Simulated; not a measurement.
# What HF and r²SCAN cost for CH9AlSi2

CH9AlSi2 (SMILES C[Si+]([AlH3-])[SiH3]) has 13 atoms, and is taken here as neutral and with spin multiplicity 1. A run at the r²SCAN-D4/def2-SVP level (113 basis functions) finished in 1.8 s, on 2 threads of an Arm Neoverse V2. Every run below took under ten seconds.

Neighbour distances include: Si–Si 2.36 Å, Al–Si 2.51 Å, Si–C 1.92 Å, Si–H 1.47 Å. Single points, computed with an electronic-structure code. Hardware for each run: 2 threads of an Arm Neoverse V2.

| Method | Basis | Energy (hartree) | Wall time | Notes |
| --- | --- | --- | --- | --- |
| r²SCAN-D4 | def2-SVP (113 functions) | −864.45276 | 1.8 s | no search from other starts |
| HF | STO-3G (41 functions) | −852.79149 | 0.18 s |  |

No cost ratio is given, since the runs differ in settings.

The r²SCAN-D4/def2-SVP run was launched with `dft run input.yaml --threads 2 --pin off --max-ram 4350MiB --events-out events.jsonl --progress --plain --runs-dir runs`.

Each time is the wall time of a single run on a shared host, where other jobs can slow it. The program was a development build of December 2026, and later builds may differ in speed. Unless noted, its times include a search for a lower state from other starts. The results hold for the settings shown, and need not be converged.
